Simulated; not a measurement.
# What PBE and r²SCAN cost for Ba2NiTeO6

The system is a crystal of composition Ba2NiTeO6. A run at the r²SCAN+U level (20 atoms, 5×5×5 k mesh) took 36 s, on 6 threads of an Intel Xeon Platinum 8259CL (Cascade Lake).

Cell: 20 atoms, space group R-3m, edges of 10.102 Å, angles of 33.3°, 13.87 Å³ per atom. Single points with forces and stress, computed with an electronic-structure code.

| Method | Basis | k mesh | Gap (eV) | Pressure (GPa) | Largest force (eV/Å) | Net moment (μB) | Wall time | Hardware | Notes |
| --- | --- | --- | --- | --- | --- | --- | --- | --- | --- |
| PBE+U | PAW, 420 eV | 4×4×4 | 2.67 | 5.8 | 0.595 | 4.00 | 15 s | 8 threads, Intel Xeon at 2.5 GHz (Skylake/Cascade Lake) | U = 6.2 eV on Ni; spin-polarised; started from an earlier run; also populations |
| r²SCAN+U | PAW (an earlier set), 500 eV | 5×5×5 | none | 0.8 | 0.829 | – | 36 s | 6 threads, Intel Xeon Platinum 8259CL (Cascade Lake) | U = 2.5 eV on Ni; no spin polarisation |

No ratio is drawn from the two times, since the runs differ in hardware and settings. The forces show that the atoms are well away from equilibrium.

The r²SCAN+U run was launched with `dft run input.yaml --threads 6 --pin off --max-ram 14336MiB --backend cpu --events-out ev --progress --plain --runs-dir out`.

Each time is the wall time of a single run on a shared host, where other jobs can slow it. The times of the program are those of a development build of December 2026. Gaps are read on the k mesh, which can miss the band edges. The results hold for the settings shown, and need not be converged.
